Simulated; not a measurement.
# TiSiNH4I3 at 10 levels of theory: results, times and hardware

TiSiNH4I3 has 10 atoms, and is taken here as neutral and with spin multiplicity 1. A run at the CCSD(T)/def2-TZVPP level needed 25 s, on one NVIDIA H100 GPU and 2 threads of an AMD EPYC 7R13 (Zen 3). Every run below took under a minute.

Neighbour distances include: Ti–I 2.55 to 2.56 Å, Ti–Si 3.20 Å, Ti–N 1.82 Å, Si–N 1.77 Å. Single points, run with an electronic-structure code. Settings: def2-TZVPP; core potential.

| Method | Energy (hartree) | Dipole (D) | Wall time | Hardware | Notes |
| --- | --- | --- | --- | --- | --- |
| LDA | −2084.63691 | 2.49 | 5.1 s | 8 threads, Intel Xeon Platinum 8259CL (Cascade Lake) | also forces |
| PBE-D4 | −2089.07235 | 2.43 | 6.5 s | 8 threads, Intel Xeon Platinum 8259CL (Cascade Lake) | also forces |
| B97M-V | −2089.18179 | 2.30 | 19 s | 8 threads, Intel Xeon Platinum 8259CL (Cascade Lake) | also forces |
| r²SCAN-D4 | −2089.80227 | 2.55 | 9.9 s | 8 threads, Intel Xeon Platinum 8259CL (Cascade Lake) | also forces |
| B3LYP-D4 | −2089.87075 | 2.55 | 13 s | 8 threads, Intel Xeon Platinum 8259CL (Cascade Lake) | also forces |
| PBE0-D4 | −2089.17978 | 2.58 | 14 s | 8 threads, Intel Xeon Platinum 8259CL (Cascade Lake) | also forces |
| ωB97M-V | −2089.34722 | 2.75 | 28 s | 8 threads, Intel Xeon Platinum 8259CL (Cascade Lake) | also forces |
| B2PLYP | −2088.70453 | – | 20 s | 8 threads, Intel Xeon Platinum 8259CL (Cascade Lake) |  |
| MP2 | −2086.65059 | – | 16 s | 8 threads, Intel Xeon Platinum 8259CL (Cascade Lake) |  |
| CCSD(T) | −2086.63606 | – | 25 s | 1 × NVIDIA H100 + 2 threads, AMD EPYC 7R13 (Zen 3) |  |

On like hardware and at like settings, r²SCAN-D4 took about 1.5 times as long as PBE-D4, and ωB97M-V about 4.3 times. No ratio to PBE-D4 is drawn for B2PLYP, MP2 or CCSD(T), since the runs differ in hardware or settings.

The MP2 run was launched with `dft run input.yaml --threads 8 --pin off --max-ram 18432MiB --backend cpu --events-out ev --progress --plain --runs-dir out`.

Each time is the wall time of a single run on a host shared with other jobs, which makes it rough. Other jobs may have used the GPU too. The program was a development build of December 2026, and later builds may differ in speed. Unless noted, its times include a search for a lower state from other starts. Results belong to these settings; their convergence is not shown here.
